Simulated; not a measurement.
# How long does PBE0 take for Ga4Al4?

Ga4Al4 has 8 atoms, and is taken here as neutral and with spin multiplicity 3, which need not be its ground state. A run at the PBE0-D4/def2-SVP level (200 basis functions) finished in 46 s, on 4 threads of an Arm Neoverse V2. Every run below took under five minutes.

Neighbour distances: Ga–Ga 2.51 to 2.95 Å, Ga–Al 2.50 to 2.91 Å, Al–Al 2.53 to 2.78 Å. Single points, computed with an electronic-structure code. Settings: def2-SVP (200 functions); unrestricted; no search from other starts. Hardware for each run: 4 threads of an Arm Neoverse V2.

| Method | Energy (hartree) | Wall time | Notes |
| --- | --- | --- | --- |
| PBE-D4 | −8666.27052 | 27 s | started from an earlier run |
| r²SCAN-D4 | −8667.80043 | 86 s | started from an earlier run |
| PBE0-D4 | −8666.48033 | 46 s |  |

No ratio to PBE-D4 is drawn for r²SCAN-D4 or PBE0-D4, because of different settings or a start from an earlier run.

The PBE0-D4 run was launched with `dft run in.yaml --threads 4 --pin off --events-out ev --progress --plain --max-ram 4787MiB`.

Times are wall-clock times, each measured once on a shared host, where other jobs can slow it. The program was a development build of December 2026, and later builds may differ in speed. Results belong to these settings; their convergence is not shown here.
